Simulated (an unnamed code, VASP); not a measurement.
How long does G₀W₀@PBE take for BeTe?

The system is a crystal of composition BeTe. A run at the G₀W₀@PBE level (4 atoms, 6×6×2 k mesh) finished in 20 min in the unnamed code, on 2 threads of an Intel Xeon Platinum 8488C (Sapphire Rapids).

Cell: 4 atoms, space group P6_3/mmc, edges of 4.031, 4.031 and 8.144 Å, angles of 90°, 90° and 120°, 28.65 Å³ per atom. Single points, run with the unnamed code. Settings: no spin polarisation.

Method       Basis        k mesh  Gap (eV)  Pressure (GPa)  Wall time  Hardware                                                Notes
PBE          PAW, 420 eV  6×6×2   2.73      0.3             1.2 s      4 threads, Arm Neoverse N1                              also forces and stress
r²SCAN       PAW, 500 eV  6×6×4   3.08      0.0             4.7 s      2 threads, Arm Neoverse V2                              also forces and stress
HSE06        PAW, 420 eV  6×6×2   3.57      −0.4            30 s       4 threads, Arm Neoverse N1                              also forces and stress
PBE0         PAW, 420 eV  6×6×2   4.26      −0.4            3.3 min    2 threads, AMD EPYC (Zen 3)                             also forces, stress and bands on a path
G₀W₀@HSE06   PAW, 420 eV  6×6×2   4.22      –               15 min     2 threads, Intel Xeon Platinum 8488C (Sapphire Rapids)  431 empty bands; screening to 140 eV; contour deformation
G₀W₀@PBE     PAW, 420 eV  6×6×2   3.86      –               20 min     2 threads, Intel Xeon Platinum 8488C (Sapphire Rapids)  791 empty bands; screening to 210 eV; contour deformation
G₀W₀@r²SCAN  PAW, 500 eV  6×6×2   4.08      –               4.6 min    2 threads, Intel Xeon Platinum 8488C (Sapphire Rapids)  431 empty bands; screening to 140 eV; contour deformation

With matching settings and hardware, HSE06 took about 25 times as long as PBE. No ratio to PBE is drawn for the other higher levels, since the runs differ in hardware and settings. From PBE to HSE06 the gap goes from 2.73 to 3.57 eV. The 4.22 eV of G₀W₀@HSE06 is a quasiparticle gap; its starting point has 3.57 eV.

Starting cell: 4 atoms, space group P6_3/mmc, edges of 4.033, 4.033 and 8.757 Å, angles of 90°, 90° and 120°, 30.84 Å³ per atom. Relaxations of cell and atoms, run with VASP 6.6.1. Settings: plane waves to 600 eV with PAW (Be, Te); a 6×6×4 k mesh; no spin polarisation.

Method  Relaxed volume (Å³/atom)  Gap (eV)
PBEsol  24.93                     1.98
r²SCAN  28.61                     3.06

The cell relaxes to 28.61 Å³ per atom with r²SCAN, against 24.93 with PBEsol.

The G₀W₀@PBE run was launched with:
    dft run input.yaml --threads 2 --pin off --max-ram 3686MiB --backend cpu --events-out ev --progress --plain --runs-dir out

Times are wall-clock times, each measured once on a host shared with other jobs, which makes it rough. The unnamed code was a development build of December 2026, and later builds may differ in speed. Gaps are read on the k mesh, which can miss the band edges. The results hold for the settings shown, and need not be converged.
